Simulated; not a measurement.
# How long does CCSD(T) take for C2H6SiZn?

C2H6SiZn (SMILES C1[CH2][Zn][SiH2]1) has 10 atoms, and is taken here as neutral and with spin multiplicity 1. A run at the CCSD(T)/def2-TZVPP level (252 basis functions) needed 2.9 min, on 4 threads of an Arm Neoverse V1.

Neighbour distances include: Zn–Si 2.38 Å, Zn–C 2.03 Å, Si–C 1.96 Å, C–C 1.54 Å. Single points, computed with an electronic-structure code. Hardware for each run: 4 threads of an Arm Neoverse V1.

| Method | Basis | Energy (hartree) | Correlation energy (hartree) | HOMO–LUMO gap (eV) | Dipole (D) | Wall time | Notes |
| --- | --- | --- | --- | --- | --- | --- | --- |
| PBE-D4 | def2-TZVPP (252 functions) | −2148.16906 | – | 2.54 | 1.04 | 3.3 s | also forces |
| r²SCAN-D4 | def2-TZVPP (252 functions) | −2148.59868 | – | 2.86 | 1.04 | 7.0 s | also forces |
| B3LYP-D4 | def2-TZVPP (252 functions) | −2148.77778 | – | 3.78 | 1.17 | 7.0 s | also forces |
| PBE0-D4 | def2-TZVPP (252 functions) | −2148.22413 | – | 4.19 | – | 4.4 s |  |
| ωB97X-V | def2-TZVPP (252 functions) | −2148.44408 | – | 8.09 | – | 11 s |  |
| B2PLYP | def2-TZVPP (252 functions) | −2148.20532 | – | – | – | 8.0 s | 16 frozen orbitals |
| MP2 | def2-QZVPP (464 functions) | −2147.02654 | −1.05307 | – | – | 28 s | 16 frozen orbitals |
| CCSD(T) | def2-TZVPP (252 functions) | −2146.93520 | −1.01499 | – | – | 2.9 min | 16 frozen orbitals |

With matching settings and hardware, r²SCAN-D4/def2-TZVPP took about 2.2 times as long as PBE-D4/def2-TZVPP, and B3LYP-D4/def2-TZVPP about 2.2 times. No ratio to PBE-D4/def2-TZVPP is drawn for the other higher levels, since the runs differ in settings.

The CCSD(T)/def2-TZVPP run was launched with `dft run in.yaml --threads 4 --pin off --events-out ev --progress --plain --max-ram 10444MiB`.

Times are wall-clock times, each measured once on a host shared with other jobs, which makes it rough. The program was a development build of December 2026, and later builds may differ in speed. Unless noted, its times include a search for a lower state from other starts. The results hold for the settings shown, and need not be converged.
